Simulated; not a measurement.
# C2H3Ca: results and run times by method

C2H3Ca has 6 atoms, and is taken here with a charge of +1 and with spin multiplicity 1. A run at the CCSD(T)/def2-TZVPP level (140 basis functions) finished in 20 s, on 1 thread of an Arm Neoverse V2. Every run below took under a minute.

Neighbour distances include: Ca–C 2.19 Å, C–C 1.23 Å, Ca–H 2.50 to 2.58 Å, C–H 1.08 Å. Single points, computed with an electronic-structure code. Each run used 1 thread of an Arm Neoverse V2.

| Method | Basis | Energy (hartree) | Correlation energy (hartree) | HOMO–LUMO gap (eV) | Wall time | Notes |
| --- | --- | --- | --- | --- | --- | --- |
| PBE0 | def2-TZVPD (137 functions) | −755.02994 | – | 4.75 | 4.2 s | also forces |
| CCSD(T) | def2-TZVPP (140 functions) | −754.54964 | −0.57187 | – | 20 s | 7 frozen orbitals |

No ratio is drawn from the two times, since the runs differ in settings.

The CCSD(T)/def2-TZVPP run was launched with `dft run input.yaml --threads 1 --pin off --max-ram 2610MiB --events-out events.jsonl --progress --plain --runs-dir runs`.

Each time is the wall time of a single run on a shared host, where other jobs can slow it. The times of the program are those of a development build of December 2026. Unless noted, its times include a search for a lower state from other starts. The results hold for the settings shown, and need not be converged.
